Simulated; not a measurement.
# The cost of calculations on AgSi215

The system is a supercell of composition AgSi215. A run at the HSE06 level (216 atoms, 1×1×1 shifted k mesh) took 8.6 min, on one NVIDIA GB200 GPU and 8 threads of an Arm Neoverse V2. Every run below took under ten minutes.

Cell: 216 atoms, edges of 16.298 Å, angles of 90°, 20.04 Å³ per atom. Single point with forces, populations and analysis of states, run with an electronic-structure code. Settings: plane waves to 420 eV with PAW; a 1×1×1 shifted k mesh; spin-polarised; symmetry off. HSE06 took 8.6 min on one NVIDIA GB200 GPU and 8 threads of an Arm Neoverse V2. Result: largest force 0.294 eV/Å.

At one k point in this cell, the results of HSE06 may be off.

Starting cell: 216 atoms, edges of 16.298 Å, angles of 90°, 20.04 Å³ per atom. Its atoms' positions may differ from those above. Relaxation of the atoms, computed with an electronic-structure code. Further output: populations. Settings: plane waves to 420 eV with PAW; a 1×1×1 shifted k mesh; spin-polarised; symmetry off. PBEsol took 90 s on one NVIDIA GB300 GPU and 8 threads of an Arm Neoverse V2. Result: gap 0.15 eV, net moment 1.00 μB.

The HSE06 run was launched with `dft run in.yaml --threads 8 --pin off --max-ram 118750MiB --runs-dir r --events-out ev --progress --plain --backend cuda --devices 0, --max-vram 170GiB`.

Times are wall-clock times, each measured once on a shared host, where other jobs can slow it. Other jobs may have used the GPU too. The program was a development build of December 2026, and later builds may differ in speed. With spin, its times can include a search for a lower state. Gaps lie between the cell's highest filled and lowest empty level on the k mesh. Some runs may not have reached the lowest state. The results hold for the settings shown, and need not be converged.
